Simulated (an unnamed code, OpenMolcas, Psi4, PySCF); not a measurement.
# How long does CCSD(T) take for GeSiNH7?

GeSiNH7 has 10 atoms, and is taken here with a charge of +1 and with spin multiplicity 2. A run at the CCSD(T)/def2-SVP level (99 basis functions) took 2.2 min in the unnamed code, on 1 thread of an Arm Neoverse V1. Every run below took under ten minutes.

Neighbour distances include: Ge–N 1.84 Å, Si–N 1.72 Å, Ge–H 1.53 to 1.54 Å, Si–H 1.49 Å. Single points, computed with the unnamed code. Settings: def2-SVP (99 functions); unrestricted. Hardware for each run: 1 thread of an Arm Neoverse V1.

| Method | Energy (hartree) | Correlation energy (hartree) | Wall time | Notes |
| --- | --- | --- | --- | --- |
| BLYP | −2424.75496 | – | 16 s |  |
| PBE | −2424.18843 | – | 16 s |  |
| r²SCAN | −2424.67172 | – | 34 s |  |
| HF | −2422.14009 | – | 7.5 s |  |
| B3LYP | −2424.80552 | – | 19 s |  |
| PBE0 | −2424.27863 | – | 19 s |  |
| ωB97M-V | −2424.54539 | – | 2.8 min |  |
| MP2 | −2422.60877 | −0.46868 | 6.9 s | 15 frozen orbitals |
| CCSD(T) | −2422.67346 | −0.53337 | 2.2 min | 15 frozen orbitals |

No ratio to PBE is drawn for the higher levels, because of different settings or searches for a lower state. MP2 gives 88 % of the correlation energy of CCSD(T).

The geometry is the same as above. Single points, run with Psi4 1.11. Settings: def2-SVP (99 functions); unrestricted.

| Method | Energy (hartree) | Notes |
| --- | --- | --- |
| PBE | −2424.18843 | also forces |
| ωB97M-V | −2424.54539 |  |
| B2PLYP | −2424.15936 | 15 frozen orbitals; density fitting for correlation |

No ratio to PBE is drawn for ωB97M-V or B2PLYP, since the runs differ in hardware and settings.

The geometry is the same as above. Single points, run with OpenMolcas 26.06. Settings: def2-SVP (99 functions); unrestricted. Each run used 1 thread of an Intel Xeon Platinum 8259CL (Cascade Lake).

| Method | Energy (hartree) |
| --- | --- |
| PBE | −2424.18843 |
| r²SCAN | −2424.67161 |
| HF | −2422.14009 |
| PBE0 | −2424.27863 |

The geometry is the same as above. Single points, run with PySCF 2.14.0. Settings: unrestricted. Hardware for each run: 1 thread of an Arm Neoverse V1.

| Method | Basis | Energy (hartree) | Correlation energy (hartree) | Notes |
| --- | --- | --- | --- | --- |
| PBE | def2-SVP (99 functions) | −2424.18843 | – |  |
| B3LYP | 6-31G* (78 functions) | −2424.88934 | – |  |
| B2PLYP | def2-SVP (99 functions) | −2424.15941 | – | 15 frozen orbitals |
| CCSD(T) | def2-SVP (99 functions) | −2422.67346 | −0.53337 | 15 frozen orbitals |

The CCSD(T)/def2-SVP (unnamed code) run was launched with `dft run input.yaml --threads 1 --pin off --max-ram 3480MiB --events-out events.jsonl --progress --plain --runs-dir runs`.

Times are wall-clock times, each measured once on a shared host, where other jobs can slow it. The unnamed code was a development build of December 2026, and later builds may differ in speed. Unless noted, its times include a search for a lower state from other starts. The results hold for the settings shown, and need not be converged.
